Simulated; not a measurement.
# Timings for C2H8AlB: LDA, CCSD(T) and more

C2H8AlB (SMILES C[BH][AlH][CH3]) has 12 atoms, and is taken here as neutral and with spin multiplicity 1. A run at the CCSD(T)/def2-SVP level (100 basis functions) needed 24 s, on 2 threads of an AMD EPYC.

Neighbour distances include: Al–C 1.96 Å, Al–B 2.13 Å, B–C 1.56 Å, Al–H 1.60 Å. Single points, run with an electronic-structure code. Hardware for each run: 2 threads of an AMD EPYC.

| Method | Basis | Energy (hartree) | Correlation energy (hartree) | HOMO–LUMO gap (eV) | Dipole (D) | Wall time | Notes |
| --- | --- | --- | --- | --- | --- | --- | --- |
| LDA | def2-TZVPP (247 functions) | −346.17061 | – | 2.88 | – | 8.6 s |  |
| revPBE-D4 | def2-TZVPP (247 functions) | −348.24723 | – | 3.13 | – | 12 s |  |
| B97M-V | def2-TZVPP (247 functions) | −348.27160 | – | 3.52 | – | 30 s |  |
| r²SCAN-D4 | def2-TZVPP (247 functions) | −348.21295 | – | 3.60 | 1.11 | 20 s | also forces |
| CAM-B3LYP-D4 | def2-TZVPP (247 functions) | −348.25486 | – | 7.65 | – | 14 s |  |
| HSE06-D4 | def2-TZVPP (247 functions) | −348.04756 | – | 4.40 | – | 16 s |  |
| PBE0-D4 | def2-TZVPP (247 functions) | −348.06168 | – | 5.18 | – | 12 s |  |
| PBE-QIDH | def2-TZVPP (247 functions) | −347.95120 | – | – | – | 28 s | 8 frozen orbitals |
| MP2 | def2-TZVPP (247 functions) | −347.54438 | −0.53597 | – | – | 13 s | 8 frozen orbitals |
| RPA@PBE | def2-TZVPP (247 functions) | −347.94772 | −0.98053 | – | – | 19 s | 8 frozen orbitals |
| CCSD(T) | def2-SVP (100 functions) | −347.32183 | −0.51139 | – | – | 24 s | 8 frozen orbitals |

At the same numerical settings on the same kind of machine, PBE-QIDH/def2-TZVPP took about 2.4 times as long as revPBE-D4/def2-TZVPP, MP2/def2-TZVPP about 1.1 times and RPA@PBE/def2-TZVPP about 1.6 times. No ratio to revPBE-D4/def2-TZVPP is drawn for r²SCAN-D4/def2-TZVPP or CCSD(T)/def2-SVP, since the runs differ in settings.

The CCSD(T)/def2-SVP run was launched with `dft run in.yaml --threads 2 --pin off --events-out ev --progress --plain --max-ram 4352MiB`.

Each time is the wall time of a single run on a shared host, where other jobs can slow it. The times of the program are those of a development build of December 2026. Unless noted, its times include a search for a lower state from other starts. Results belong to these settings; their convergence is not shown here.
